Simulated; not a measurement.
# How long does r²SCAN take for Ca3SnS4?

The system is a crystal of composition Ca3SnS4. A run at the r²SCAN level (8 atoms, 4×4×4 k mesh) needed 10 s, on 2 threads of an Arm Neoverse V1. Every run below took under a minute.

Cell: 8 atoms, space group Pm-3m, edges of 5.739 Å, angles of 90°, 23.63 Å³ per atom. Single points with forces, stress and bands on a path, computed with an electronic-structure code. Settings: a 4×4×4 k mesh; no spin polarisation. Hardware for each run: 2 threads of an Arm Neoverse V1.
- PBE (plane waves to 420 eV with PAW): 4.2 s; gap 0.17 eV, pressure 0.7 GPa
- r²SCAN (plane waves to 500 eV with PAW): 10 s; gap 0.22 eV, pressure 0.0 GPa

No ratio is drawn from the two times, since the runs differ in settings.

The r²SCAN run was launched with `dft run input.yaml --threads 2 --pin off --max-ram 3686MiB --backend cpu --events-out ev --progress --plain --runs-dir out`.

Times are wall-clock times, each measured once on a shared host, where other jobs can slow it. The program was a development build of December 2026, and later builds may differ in speed. Gaps are read on the k mesh, which can miss the band edges. Results belong to these settings; their convergence is not shown here.
